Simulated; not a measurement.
Timings for Ge3Te4: PBE, RPA@PBE and more

Ge3Te4 has 7 atoms, and is taken here as neutral and with spin multiplicity 1. A run at the RPA@PBE/def2-SVP level (200 basis functions) finished in 16 s, on 4 threads of an Arm Neoverse V2, building on an earlier run.

Neighbour distances: Te–Te 2.73 Å, Ge–Te 2.57 to 2.84 Å, Ge–Ge 2.71 Å. Single points, computed with an electronic-structure code. Settings: no search from other starts. Hardware for each run: 4 threads of an Arm Neoverse V2.

Method     Basis                      Energy (hartree)  Correlation energy (hartree)  HOMO–LUMO gap (eV)  Wall time  Notes
PBE-D4     def2-SVP (200 functions)   −7301.61493       –                             1.19                4.8 s      core potential; started from an earlier run
r²SCAN-D4  def2-TZVP (344 functions)  −7303.75319       –                             1.29                23 s       core potential; started from an earlier run
HF         STO-3G (162 functions)     −32343.98948      –                             6.10                8.5 s
PBE0-D4    def2-SVP (200 functions)   −7301.81305       –                             2.31                12 s       core potential; started from an earlier run
MP2        def2-SVP (200 functions)   −7294.58778       −1.15203                      –                   14 s       43 frozen orbitals; core potential; started from an earlier run
RPA@PBE    def2-SVP (200 functions)   −7294.99477       −1.66798                      –                   16 s       43 frozen orbitals; core potential; started from an earlier run

No ratio to PBE-D4/def2-SVP is drawn for the higher levels, because of different settings or a start from an earlier run.

The RPA@PBE/def2-SVP run was launched with:
    dft run in.yaml --threads 4 --pin off --events-out ev --progress --plain --max-ram 4787MiB

Each time is the wall time of a single run on a host shared with other jobs, which makes it rough. The times of the program are those of a development build of December 2026. Results belong to these settings; their convergence is not shown here.
